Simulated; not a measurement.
# The cost of calculations on H2TeS

H2TeS has 4 atoms, and is taken here as neutral and with spin multiplicity 1. A run at the CCSD(T)/def2-TZVPP level (120 basis functions) finished in 3.9 s, on 2 threads of an Arm Neoverse V2. Every run below took under ten seconds.

Neighbour distances: Te–S 2.24 Å, Te–H 1.69 Å. Single points, run with an electronic-structure code. Settings: def2-TZVPP (120 functions); core potential. Each run used 2 threads of an Arm Neoverse V2.
- PBE-D4: 0.75 s; energy −667.21902 hartree
- r²SCAN-D4: 1.9 s; energy −667.46998 hartree
- B3LYP-D4: 1.0 s; energy −667.50600 hartree
- PBE0-D4: 1.0 s; energy −667.26488 hartree, HOMO–LUMO gap 5.00 eV
- ωB97M-V: 3.7 s; energy −667.32988 hartree
- CCSD(T) (9 frozen orbitals): 3.9 s; energy −666.33414 hartree, correlation energy −0.67208 hartree

With matching settings and hardware, ωB97M-V took about 1.9 times as long as r²SCAN-D4, and CCSD(T) about 2.0 times.

The CCSD(T) run was launched with `dft run in.yaml --threads 2 --pin off --events-out ev --progress --plain --max-ram 4352MiB`.

Times are wall-clock times, each measured once on a host shared with other jobs, which makes it rough. The times of the program are those of a development build of December 2026. Unless noted, its times include a search for a lower state from other starts. The results hold for the settings shown, and need not be converged.
